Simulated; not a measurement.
# What PBE and CCSDTQ cost for GePH

GePH has 3 atoms, and is taken here as neutral and with spin multiplicity 3, which need not be its ground state. A run at the CCSDTQ/cc-pVDZ level (50 basis functions) finished in 1.7 min, on one NVIDIA H100 GPU and 2 threads of an AMD EPYC 7R13 (Zen 3). Every run below took under five minutes.

Neighbour distances: Ge–P 2.35 Å, P–H 1.43 Å. Single points, run with an electronic-structure code. Settings: unrestricted.

| Method | Basis | Energy (hartree) | Correlation energy (hartree) | Wall time | Hardware | Notes |
| --- | --- | --- | --- | --- | --- | --- |
| PBE | cc-pVDZ (50 functions) | −2418.37150 | – | 4.8 s | 1 thread, AMD EPYC 7R13 (Zen 3) |  |
| B97M-V | cc-pVDZ (50 functions) | −2418.36126 | – | 17 s | 1 thread, AMD EPYC 7R13 (Zen 3) |  |
| r²SCAN | cc-pVDZ (50 functions) | −2418.80440 | – | 12 s | 1 thread, AMD EPYC 7R13 (Zen 3) |  |
| HF | cc-pVDZ (50 functions) | −2416.60641 | – | 2.6 s | 1 thread, AMD EPYC 7R13 (Zen 3) |  |
| B3LYP | cc-pVDZ (50 functions) | −2418.91095 | – | 6.0 s | 1 thread, AMD EPYC 7R13 (Zen 3) |  |
| PBE0 | cc-pVDZ (50 functions) | −2418.45352 | – | 2.5 s | 1 thread, AMD EPYC 7R13 (Zen 3) |  |
| ωB97M-V | cc-pVDZ (50 functions) | −2418.70657 | – | 9.0 s | 1 thread, AMD EPYC 7R13 (Zen 3) |  |
| B2PLYP | cc-pVDZ (50 functions) | −2418.29357 | – | 2.6 s | 1 thread, AMD EPYC 7R13 (Zen 3) | 19 frozen orbitals |
| RPA@PBE | cc-pVDZ (50 functions) | −2416.89031 | −0.31186 | 9.0 s | 1 thread, AMD EPYC 7R13 (Zen 3) | 19 frozen orbitals |
| CCSD(T) | cc-pVDZ (50 functions) | −2416.80043 | −0.19403 | 17 s | 1 thread, AMD EPYC 7R13 (Zen 3) | 19 frozen orbitals |
| CCSD(T) | cc-pVTZ (91 functions) | −2416.93140 | −0.24068 | 77 s | 1 thread, AMD EPYC 7R13 (Zen 3) | 19 frozen orbitals |
| CCSDT(Q) | cc-pVDZ (50 functions) | −2416.80215 | −0.19573 | 33 s | 1 thread, AMD EPYC 7R13 (Zen 3) | 19 frozen orbitals |
| CCSDTQ | cc-pVDZ (50 functions) | −2416.80216 | −0.19575 | 1.7 min | 1 × NVIDIA H100 + 2 threads, AMD EPYC 7R13 (Zen 3) | 19 frozen orbitals |

No ratio to PBE/cc-pVDZ is drawn for the higher levels, because of different hardware or settings or searches for a lower state. CCSDTQ/cc-pVDZ lies 1.73 millihartree below CCSD(T)/cc-pVDZ.

The CCSDTQ/cc-pVDZ run was launched with `dft run in.yaml --threads 2 --pin off --events-out ev --progress --plain --max-ram 24576MiB --backend cuda --devices 0, --max-vram 18GiB`.

Each time is the wall time of a single run on a shared host, where other jobs can slow it. Other jobs may have used the GPU too. The program was a development build of December 2026, and later builds may differ in speed. Unless noted, its times include a search for a lower state from other starts. Results belong to these settings; their convergence is not shown here.
